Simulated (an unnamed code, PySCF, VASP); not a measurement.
# The cost of calculations on CF4

The system is CF4 in a periodic box. A run at the G₀W₀@PBE0 level (5 atoms, 1×1×1 k mesh) finished in PySCF, on 2 threads of an Intel Xeon at 2.7 GHz, building on an earlier run.

Cell: 5 atoms, edges of 12.543, 13.043 and 13.543 Å, angles of 90°. Single points, run with the unnamed code. Settings: a 1×1×1 k mesh; no spin polarisation. Each run used one NVIDIA H100 GPU and 2 threads of an AMD EPYC 7R13 (Zen 3).

| Method | Basis | Gap (eV) | Largest force (eV/Å) | Wall time | Notes |
| --- | --- | --- | --- | --- | --- |
| LDA | PAW, 420 eV | 10.18 | 0.999 | 2.4 s | also forces |
| PBE | PAW, 420 eV | 9.90 | 0.002 | 2.4 s | also forces |
| r²SCAN | PAW, 500 eV | 10.84 | 0.692 | 4.5 s | also forces |
| HSE06-D3(BJ) | PAW, 420 eV | 11.92 | – | 5.0 s |  |

No ratio to PBE is drawn for r²SCAN or HSE06-D3(BJ), since the runs differ in settings. The gap is 2.02 eV wider with HSE06-D3(BJ) than with PBE.

Another structure of this composition: 5 atoms, edges of 12.000, 11.000 and 11.000 Å, angles of 90°. Single points, computed with PySCF 2.14.0. Settings: Gaussian basis 6-31g* (all-electron); a 1×1×1 k mesh; no spin polarisation; integrals read from an earlier run. Hardware for each run: 2 threads of an Intel Xeon at 2.7 GHz.

| Method | Gap (eV) | Correlation energy (eV/atom) | Notes |
| --- | --- | --- | --- |
| RPA@PBE | – | −6.186 | 5 frozen bands |
| G₀W₀@PBE0 | 23.27 | – | 5 frozen bands |

The 23.27 eV of G₀W₀@PBE0 is a quasiparticle gap; its starting point has 16.66 eV.

Cell: 5 atoms, edges of 12.543, 13.043 and 13.543 Å, angles of 90°. Single points with forces and stress, run with VASP 6.6.1. Settings: a 1×1×1 k mesh; no spin polarisation. Each one ran with 1 MPI rank on an Intel Xeon Platinum 8481C (Sapphire Rapids).

| Method | Basis | Gap (eV) | Largest force (eV/Å) | Notes |
| --- | --- | --- | --- | --- |
| PBE-D3(BJ) | PAW (C, F), 520 eV | 9.92 | 0.442 | also fields on a grid |
| r²SCAN | PAW (C, F), 580 eV | 10.90 | 0.150 |  |
| HSE06-D3(BJ) | PAW (C, F), 520 eV | 11.94 | 0.584 | also fields on a grid |

The gap is 2.02 eV wider with HSE06-D3(BJ) than with PBE-D3(BJ).

The G₀W₀@PBE0 run was launched with `OMP_NUM_THREADS=2 python -u run.py > log`.

Each time is the wall time of a single run on a host shared with other jobs, which makes it rough. Other jobs may have used the GPU too. The unnamed code was a development build of December 2026, and later builds may differ in speed. Gaps lie between the cell's highest filled and lowest empty level on the k mesh. The results hold for the settings shown, and need not be converged.
